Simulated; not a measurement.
# CH6AlFOSi at 2 levels of theory: results, times and hardware

CH6AlFOSi (SMILES C[O][Al]([F])[SiH3]) has 11 atoms, and is taken here as neutral and with spin multiplicity 3, which need not be its ground state. A run at the RPA@HF/cc-pVTZ level (242 basis functions) took 35 s, on 4 threads of an Arm Neoverse V2.

Neighbour distances include: Al–Si 2.35 Å, Al–F 1.67 Å, Al–O 1.73 Å, C–O 1.24 Å. The geometry need not be a minimum. Single point, computed with an electronic-structure code. Settings: cc-pVTZ (242 functions); unrestricted. RPA@HF (13 frozen orbitals) took 35 s on 4 threads of an Arm Neoverse V2. Result: energy −747.52750 hartree, correlation energy −1.03847 hartree.

Another geometry was used too. Neighbour distances include: Al–Si 2.39 Å, Al–F 1.65 Å, Al–O 1.71 Å, C–O 1.41 Å. The geometry need not be a minimum. Single point with forces, run with an electronic-structure code. Settings: aug-cc-pVDZ (177 functions); unrestricted. RPBE took 11 s on 4 threads of an Arm Neoverse V2. Result: energy −748.59768 hartree, dipole 3.28 D.

The RPA@HF/cc-pVTZ run was launched with `dft run in.yaml --threads 4 --pin off --events-out ev --progress --plain --max-ram 10444MiB`.

Times are wall-clock times, each measured once on a host shared with other jobs, which makes it rough. The program was a development build of December 2026, and later builds may differ in speed. Unless noted, its times include a search for a lower state from other starts. Results belong to these settings; their convergence is not shown here.
